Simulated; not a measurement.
# What PBE and MP2 cost for C8H21GeN3

C8H21GeN3 has 33 atoms, and is taken here as neutral and with spin multiplicity 1. A run at the MP2/def2-SVP level (291 basis functions) took 19 s, on 4 threads of an Arm Neoverse V1, building on an earlier run.

Neighbour distances include: Ge–N 1.85 Å, Ge–C 1.95 Å, C–N 1.44 to 1.45 Å, C–C 1.35 Å. Single points, run with an electronic-structure code. Settings: no search from other starts. Each one ran with 4 threads of an Arm Neoverse V1.

| Method | Basis | Energy (hartree) | Correlation energy (hartree) | HOMO–LUMO gap (eV) | Wall time | Notes |
| --- | --- | --- | --- | --- | --- | --- |
| PBE-D4 | def2-SVP (291 functions) | −2557.18339 | – | 3.25 | 7.5 s | started from an earlier run |
| r²SCAN-D4 | def2-TZVP (515 functions) | −2558.60929 | – | 3.63 | 26 s | started from an earlier run |
| HF | 6-31G (168 functions) | −2553.31423 | – | 12.92 | 4.2 s |  |
| B3LYP-D4 | 6-31G (168 functions) | −2558.36511 | – | 5.21 | 7.0 s |  |
| PBE0-D4 | def2-SVP (291 functions) | −2557.30786 | – | 5.61 | 15 s | started from an earlier run |
| MP2 | def2-SVP (291 functions) | −2555.11661 | −1.87796 | – | 19 s | 20 frozen orbitals; started from an earlier run |

At the same numerical settings on the same kind of machine, B3LYP-D4/6-31G took about 1.7 times as long as HF/6-31G. No ratio to HF/6-31G is drawn for PBE0-D4/def2-SVP or MP2/def2-SVP, since the runs differ in settings.

The MP2/def2-SVP run was launched with `dft run in.yaml --threads 4 --pin off --events-out ev --progress --plain --max-ram 6963MiB`.

Each time is the wall time of a single run on a shared host, where other jobs can slow it. The times of the program are those of a development build of December 2026. Results belong to these settings; their convergence is not shown here.
